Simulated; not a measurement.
# Si3S4: results and run times by method

Si3S4 has 7 atoms, and is taken here as neutral and with spin multiplicity 3, which need not be its ground state. A run at the PBE0-D4/def2-TZVP level (259 basis functions) needed 29 s, on 4 threads of an Arm Neoverse V1. Every run below took under a minute.

Neighbour distances: Si–S 2.15 to 2.21 Å. Single points, computed with an electronic-structure code. Settings: def2-TZVP (259 functions); unrestricted; no search from other starts. Each one ran with 4 threads of an Arm Neoverse V1.

| Method | Energy (hartree) | Wall time | Notes |
| --- | --- | --- | --- |
| PBE-D4 | −2460.36898 | 10 s | started from an earlier run |
| r²SCAN-D4 | −2461.28140 | 21 s | started from an earlier run |
| PBE0-D4 | −2460.56152 | 29 s |  |

No ratio to PBE-D4 is drawn for r²SCAN-D4 or PBE0-D4, because of different settings or a start from an earlier run.

The PBE0-D4 run was launched with `dft run in.yaml --threads 4 --pin off --events-out ev --progress --plain --max-ram 4787MiB`.

Times are wall-clock times, each measured once on a host shared with other jobs, which makes it rough. The program was a development build of December 2026, and later builds may differ in speed. Results belong to these settings; their convergence is not shown here.
